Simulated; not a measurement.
# C3H2Li at 2 levels of theory: results, times and hardware

C3H2Li has 6 atoms, and is taken here with a charge of +1 and with spin multiplicity 1. A run at the r²SCAN-D4/def2-SVP level (61 basis functions) took 1.4 s, on 1 thread of an Arm Neoverse V2. Every run below took under ten seconds.

Neighbour distances: C–C 1.36 to 1.41 Å, Li–C 2.43 Å, C–H 1.08 Å. Single points, computed with an electronic-structure code. Hardware for each run: 1 thread of an Arm Neoverse V2.
- r²SCAN-D4 (def2-SVP, 61 functions; no search from other starts): 1.4 s; energy −122.47122 hartree
- HF (STO-3G, 22 functions): 0.10 s; energy −120.32989 hartree

No cost ratio is given, since the runs differ in settings.

The r²SCAN-D4/def2-SVP run was launched with `dft run input.yaml --threads 1 --pin off --max-ram 2610MiB --events-out events.jsonl --progress --plain --runs-dir runs`.

Each time is the wall time of a single run on a host shared with other jobs, which makes it rough. The times of the program are those of a development build of December 2026. Unless noted, its times include a search for a lower state from other starts. Results belong to these settings; their convergence is not shown here.
